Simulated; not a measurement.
C4H11NSe at 3 levels of theory: results, times and hardware

C4H11NSe (SMILES NCCCC[SeH]) has 17 atoms, and is taken here as neutral and with spin multiplicity 1. A run at the CCSD(T)/def2-SVP level (157 basis functions) needed 62 s, on 4 threads of an Arm Neoverse V1. Every run below took under five minutes.

Neighbour distances include: C–Se 1.98 Å, C–N 1.46 Å, C–C 1.52 to 1.53 Å, Se–H 1.48 Å. Single points, computed with an electronic-structure code. Each one ran with 4 threads of an Arm Neoverse V1.

Method   Basis                       Energy (hartree)  Correlation energy (hartree)  Wall time  Notes
MP2      def2-TZVPP (357 functions)  −2613.43749       −1.19854                      13 s       14 frozen orbitals
CCSD(T)  def2-SVP (157 functions)    −2612.79501       −1.08834                      62 s       14 frozen orbitals

No ratio is drawn from the two times, since the runs differ in settings.

Another geometry was used too. Neighbour distances include: C–Se 1.98 Å, C–N 1.46 Å, C–C 1.52 to 1.53 Å, Se–H 1.45 Å. Single point, run with an electronic-structure code. Settings: def2-SVP (157 functions); no search from other starts. r²SCAN-D4 took 2.8 s on 4 threads of an Arm Neoverse V1. Result: energy −2614.75697 hartree.

The CCSD(T)/def2-SVP run was launched with:
    dft run input.yaml --threads 4 --pin off --max-ram 7830MiB --events-out events.jsonl --progress --plain --runs-dir runs

Times are wall-clock times, each measured once on a shared host, where other jobs can slow it. The times of the program are those of a development build of December 2026. Unless noted, its times include a search for a lower state from other starts. The results hold for the settings shown, and need not be converged.
